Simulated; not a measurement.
# GaSnSi2NH10O: results and run times by method

GaSnSi2NH10O (SMILES [NH2][SnH]([GaH2])[SiH](O)[SiH3]) has 16 atoms, and is taken here as neutral and with spin multiplicity 1. A run at the CCSD(T)/def2-TZVPP level (384 basis functions) took 20 s, on one NVIDIA H100 GPU and 2 threads of an AMD EPYC 7R13 (Zen 3).

Neighbour distances include: Ga–Sn 2.62 Å, Sn–Si 2.58 Å, Sn–N 2.05 Å, Si–Si 2.34 Å. Single points, run with an electronic-structure code. Settings: core potential. Each run used one NVIDIA H100 GPU and 2 threads of an AMD EPYC 7R13 (Zen 3).

| Method | Basis | Energy (hartree) | Correlation energy (hartree) | HOMO–LUMO gap (eV) | Dipole (D) | Wall time | Notes |
| --- | --- | --- | --- | --- | --- | --- | --- |
| LDA | def2-TZVPP (384 functions) | −2847.50548 | – | 2.52 | – | 2.1 s |  |
| revPBE-D4 | def2-TZVPP (384 functions) | −2854.02463 | – | 2.70 | – | 2.4 s |  |
| B97M-V | def2-TZVPP (384 functions) | −2853.70349 | – | 3.05 | – | 3.2 s |  |
| r²SCAN-D4 | def2-TZVPP (384 functions) | −2854.19941 | – | 3.11 | 1.80 | 3.0 s | also forces |
| HSE06-D4 | def2-TZVPP (384 functions) | −2853.59803 | – | 3.84 | – | 3.0 s |  |
| PBE0-D4 | def2-TZVPP (384 functions) | −2853.62120 | – | 4.58 | – | 2.4 s |  |
| ωB97X-V | def2-TZVPP (384 functions) | −2853.91951 | – | 8.55 | – | 4.0 s |  |
| B2PLYP | def2-TZVPP (384 functions) | −2853.32988 | – | – | – | 3.3 s | 25 frozen orbitals |
| MP2 | def2-QZVPP (725 functions) | −2851.57094 | −1.78583 | – | – | 8.5 s | 25 frozen orbitals |
| RPA@PBE | def2-TZVPP (384 functions) | −2851.66395 | −2.05510 | – | – | 3.9 s | 25 frozen orbitals |
| CCSD(T) | def2-TZVPP (384 functions) | −2851.08642 | −1.36796 | – | – | 20 s | 25 frozen orbitals |

No ratio to LDA/def2-TZVPP is drawn for the higher levels, because of different settings or a GPU on a shared host.

The CCSD(T)/def2-TZVPP run was launched with `dft run in.yaml --threads 2 --pin off --events-out ev --progress --plain --max-ram 20480MiB --backend cuda --devices 0, --max-vram 18GiB`.

Each time is the wall time of a single run on a host shared with other jobs, which makes it rough. Other jobs may have used the GPU too. The program was a development build of December 2026, and later builds may differ in speed. Unless noted, its times include a search for a lower state from other starts. The results hold for the settings shown, and need not be converged.
